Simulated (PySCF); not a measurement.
C5H9ClO at 2 levels of theory: results, times and hardware

C5H9ClO (SMILES COCC(C)=CCl) has 16 atoms, and is taken here as neutral and with spin multiplicity 1. A TDDFT calculation at the PBE0/def2-SVPD level (222 basis functions) needed 34 s in PySCF, on 1 thread of an Arm Neoverse V1. Every run below took under a minute.

Neighbour distances: C–Cl 1.72 Å, C–O 1.41 Å, C–C 1.33 to 1.52 Å, C–H 1.08 to 1.10 Å. TDDFT calculations with polarisability, computed with PySCF 2.14.0 (with in-house routines). Settings: def2-SVPD (222 functions); density fitting. Each run used 1 thread of an Arm Neoverse V1.

Method  Lowest singlet excitation (eV)  HOMO–LUMO gap (eV)  Wall time  Notes
OPBE    5.28                            5.03                21 s       1 singlet and 2 triplets; Tamm–Dancoff; continuum solvent, dichloromethane
PBE0    6.39                            7.00                34 s       6 singlets and 2 triplets

No ratio is drawn from the two times, since the runs differ in settings.

Times are wall-clock times, each measured once on a shared host, where other jobs can slow it. Results belong to these settings; their convergence is not shown here.
